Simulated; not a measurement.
# What HF and r²SCAN cost for AlSi2H5F2

AlSi2H5F2 (SMILES [F][Al-]([F])([SiH2+])[SiH3]) has 10 atoms, and is taken here as neutral and with spin multiplicity 1. A run at the r²SCAN-D4/def2-SVP level (107 basis functions) finished in 1.5 s, on 1 thread of an AMD EPYC 9R45 (Zen 5).

Neighbour distances: Al–Si 2.41 to 2.51 Å, Al–F 1.67 to 1.68 Å, Si–H 1.47 to 1.49 Å. Single points, run with an electronic-structure code. Each one ran with 1 thread of an AMD EPYC 9R45 (Zen 5).

| Method | Basis | Energy (hartree) | HOMO–LUMO gap (eV) | Wall time | Notes |
| --- | --- | --- | --- | --- | --- |
| r²SCAN-D4 | def2-SVP (107 functions) | −1023.59770 | 1.85 | 1.5 s | no search from other starts |
| HF | STO-3G (42 functions) | −1009.21641 | – | 0.16 s |  |

No ratio is drawn from the two times, since the runs differ in settings.

The r²SCAN-D4/def2-SVP run was launched with `dft run input.yaml --threads 1 --pin off --max-ram 2610MiB --events-out events.jsonl --progress --plain --runs-dir runs`.

Times are wall-clock times, each measured once on a host shared with other jobs, which makes it rough. The times of the program are those of a development build of December 2026. Unless noted, its times include a search for a lower state from other starts. Results belong to these settings; their convergence is not shown here.
